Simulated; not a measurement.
NaMgH at 16 levels of theory: results, times and hardware

NaMgH has 3 atoms, and is taken here as neutral and with spin multiplicity 1. A run at the full CI/cc-pVTZ level (82 basis functions) finished in 31 s, on 1 thread of an Arm Neoverse N1. Every run below took under a minute.

Neighbour distances: Na–Mg 3.02 Å, Mg–H 1.75 Å. The geometry need not be a minimum. Single points, run with an electronic-structure code.

Method               Basis                       Energy (hartree)  Correlation energy (hartree)  HOMO–LUMO gap (eV)  Dipole (D)  Wall time  Hardware                         Notes
PBE                  cc-pVTZ (82 functions)      −362.71091        –                             1.93                –           3.0 s      1 thread, Arm Neoverse N1
revPBE               cc-pVTZ (82 functions)      −362.87095        –                             –                   –           2.9 s      1 thread, Arm Neoverse N1
r²SCAN               cc-pVTZ (82 functions)      −362.88967        –                             –                   –           6.0 s      1 thread, Arm Neoverse N1
HF                   def2-TZVP (70 functions)    −362.01802        –                             5.89                6.63        1.8 s      1 thread, Arm Neoverse N1        no search from other starts; also forces
B3LYP                cc-pVTZ (82 functions)      −362.99337        –                             –                   –           3.1 s      1 thread, Arm Neoverse N1
PBE0                 cc-pVTZ (82 functions)      −362.74427        –                             3.06                –           2.4 s      1 thread, Arm Neoverse N1
ωB97M-V              cc-pVTZ (82 functions)      −362.91739        –                             5.48                –           13 s       1 thread, Arm Neoverse N1
B2PLYP               cc-pVTZ (82 functions)      −362.71809        –                             –                   –           4.2 s      1 thread, Arm Neoverse N1        10 frozen orbitals
MP2                  6-31G (28 functions)        −362.01643        −0.02681                      –                   –           0.09 s     1 thread, Arm Neoverse V2        10 frozen orbitals; no search from other starts; density fitting
RPA@PBE              cc-pVTZ (82 functions)      −362.15477        −0.13777                      –                   –           4.0 s      1 thread, Arm Neoverse N1        10 frozen orbitals
FIC-NEVPT4(SD)(2,7)  6-31G* (40 functions)       −362.04737        –                             –                   –           3.6 s      1 thread, Arm Neoverse V1        frozen core
CCSD(T)              cc-pVTZ (82 functions)      −362.10225        −0.07149                      –                   –           1.3 s      1 thread, Arm Neoverse N1        10 frozen orbitals
CCSD(T)              def2-QZVPP (151 functions)  −362.10598        −0.07252                      –                   –           4.9 s      1 thread, Arm Neoverse V2        10 frozen orbitals
BCCD(T)              cc-pVTZ (82 functions)      −362.10226        −0.07149                      –                   –           1.8 s      1 thread, Arm Neoverse N1        10 frozen orbitals
CCSDT                STO-3G (19 functions)       −357.79625        −0.10636                      –                   –           16 s       1 thread, Intel Xeon at 2.6 GHz  no frozen orbitals; unrestricted; density fitting; scalar-relativistic; also forces
CCSDT(Q)             cc-pVTZ (82 functions)      −362.10257        −0.07181                      –                   –           18 s       1 thread, Arm Neoverse N1        10 frozen orbitals
full CI              cc-pVTZ (82 functions)      −362.10258        –                             –                   –           31 s       1 thread, Arm Neoverse N1        10 frozen orbitals

With matching settings and hardware, CCSD(T)/cc-pVTZ took about 0.44 times as long as PBE/cc-pVTZ, CCSDT(Q)/cc-pVTZ about 5.9 times and full CI/cc-pVTZ about 10 times. A ratio under one can come from fewer iterations or a quieter host. No ratio to PBE/cc-pVTZ is drawn for some of the others, since the runs differ in hardware and settings. ⟨S²⟩ of the unrestricted determinant reaches 0.17, against 0.00 for a pure spin state. CCSDT(Q)/cc-pVTZ lies 0.32 millihartree below CCSD(T)/cc-pVTZ.

The full CI/cc-pVTZ run was launched with:
    dft run in.yaml --threads 1 --pin off --events-out ev --progress --plain --max-ram 2393MiB

Each time is the wall time of a single run on a host shared with other jobs, which makes it rough. The program was a development build of December 2026, and later builds may differ in speed. Unless noted, its times include a search for a lower state from other starts. The results hold for the settings shown, and need not be converged.
